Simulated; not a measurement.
How long does MP2 take for V4O3?

V4O3 has 7 atoms, and is taken here as neutral and with spin multiplicity 1. A run at the MP2/def2-TZVP level (273 basis functions) finished in 2.0 min, on 4 threads of an Arm Neoverse V2, building on an earlier run. Every run below took under five minutes.

Neighbour distances: V–V 1.73 to 3.43 Å, V–O 1.74 to 1.82 Å. Single points, computed with an electronic-structure code. Settings: def2-TZVP (273 functions); no search from other starts; started from an earlier run. Each one ran with 4 threads of an Arm Neoverse V2.

Method     Energy (hartree)  Correlation energy (hartree)  HOMO–LUMO gap (eV)  Dipole (D)  Wall time  Notes
LDA        −3991.89154       –                             0.37                –           3.8 s
PBE-D4     −4000.83466       –                             0.37                2.71        7.5 s      also forces
r²SCAN-D4  −4001.64368       –                             0.41                –           14 s
BHLYP-D4   −4001.31565       –                             3.25                –           2.2 min
PBE0-D4    −4000.65362       –                             1.51                –           45 s
PBE-QIDH   −4000.09333       –                             –                   –           88 s       23 frozen orbitals
MP2        −3998.31708       −2.53015                      –                   –           2.0 min    23 frozen orbitals

No ratio to PBE-D4 is drawn for the higher levels, since the runs differ in settings.

The MP2 run was launched with:
    dft run in.yaml --threads 4 --pin off --events-out ev --progress --plain --max-ram 4787MiB

Each time is the wall time of a single run on a shared host, where other jobs can slow it. The program was a development build of December 2026, and later builds may differ in speed. Results belong to these settings; their convergence is not shown here.
